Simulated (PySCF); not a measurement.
# Timings for Si2NH7SeO: PBE, B3LYP and more

Si2NH7SeO (SMILES N[SiH](O)[Se][SiH3]) has 12 atoms, and is taken here as neutral and with spin multiplicity 1. An NMR calculation at the B3LYP/pcSseg-1 level (158 basis functions) needed 15 s in PySCF, on 1 thread of an Arm Neoverse V1. Every run below took under a minute.

Neighbour distances include: Si–Se 2.28 to 2.29 Å, Si–O 1.66 Å, Si–N 1.72 Å, Si–H 1.49 Å. NMR calculations, computed with PySCF 2.14.0 (with in-house routines). Settings: pcSseg-1 (158 functions); density fitting. Each run used 1 thread of an Arm Neoverse V1.
- LDA: 19 s; mean H shielding 27.33 ppm, HOMO–LUMO gap 4.92 eV
- PBE: 21 s; mean H shielding 27.88 ppm, HOMO–LUMO gap 5.07 eV
- B3LYP: 15 s; mean H shielding 28.20 ppm, HOMO–LUMO gap 6.62 eV
- PBE0: 16 s; mean H shielding 28.02 ppm, HOMO–LUMO gap 7.08 eV
- mPW1PW91: 15 s; mean H shielding 28.09 ppm, HOMO–LUMO gap 7.11 eV

With matching settings and hardware, PBE0 took about 0.74 times as long as PBE. A ratio under one can come from fewer iterations or a quieter host.

Each time is the wall time of a single run on a shared host, where other jobs can slow it. Results belong to these settings; their convergence is not shown here.
